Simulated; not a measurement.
# The cost of calculations on C4H7NO3Si

C4H7NO3Si (SMILES CN([SiH3])c1coc(=O)o1) has 16 atoms, and is taken here as neutral and with spin multiplicity 1. A run at the r²SCAN-D4/def2-SVP level (165 basis functions) took 3.3 s, on 4 threads of an Arm Neoverse V1. Every run below took under ten seconds.

Neighbour distances include: Si–N 1.75 Å, C–O 1.19 to 1.39 Å, C–N 1.35 to 1.44 Å, C–C 1.35 Å. Single points, computed with an electronic-structure code. Each run used 4 threads of an Arm Neoverse V1.
- r²SCAN-D4 (def2-SVP, 165 functions; no search from other starts): 3.3 s; energy −725.88143 hartree
- HF (STO-3G, 56 functions): 0.30 s; energy −714.57603 hartree

No cost ratio is given, since the runs differ in settings.

The r²SCAN-D4/def2-SVP run was launched with `dft run input.yaml --threads 4 --pin off --max-ram 7830MiB --events-out events.jsonl --progress --plain --runs-dir runs`.

Each time is the wall time of a single run on a host shared with other jobs, which makes it rough. The program was a development build of December 2026, and later builds may differ in speed. Unless noted, its times include a search for a lower state from other starts. Results belong to these settings; their convergence is not shown here.
